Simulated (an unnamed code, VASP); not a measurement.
# How long does r²SCAN take for Tl12?

The system is a slab of composition Tl12. A run at the r²SCAN level (12 atoms, 9×6×1 k mesh) needed 79 min in VASP, with 1 MPI rank on an Intel Xeon.

Starting cell: 12 atoms, edges of 3.408, 5.429 and 31.739 Å, angles of 90°. Relaxation of the atoms, computed with the unnamed code. Settings: plane waves to 420 eV with PAW (an earlier set); a 10×6×1 k mesh; no spin polarisation; LDA. Result: no gap.

Another structure of this composition: 12 atoms, edges of 3.531, 5.581 and 32.308 Å, angles of 90°. Single point with forces and stress, run with VASP 6.6.1. Settings: plane waves to 440 eV with PAW (Tl_d); a 9×6×1 k mesh; no spin polarisation. r²SCAN took 79 min with 1 MPI rank on an Intel Xeon. Result: no gap, largest force 0.094 eV/Å.

The time of r²SCAN includes a first step with PBE, which took 25 min.

Each step of the r²SCAN run was launched with `mpirun -np 1 vasp_std > vasp.out`.

Times are wall-clock times, each measured once on a shared host, where other jobs can slow it. Results belong to these settings; their convergence is not shown here.
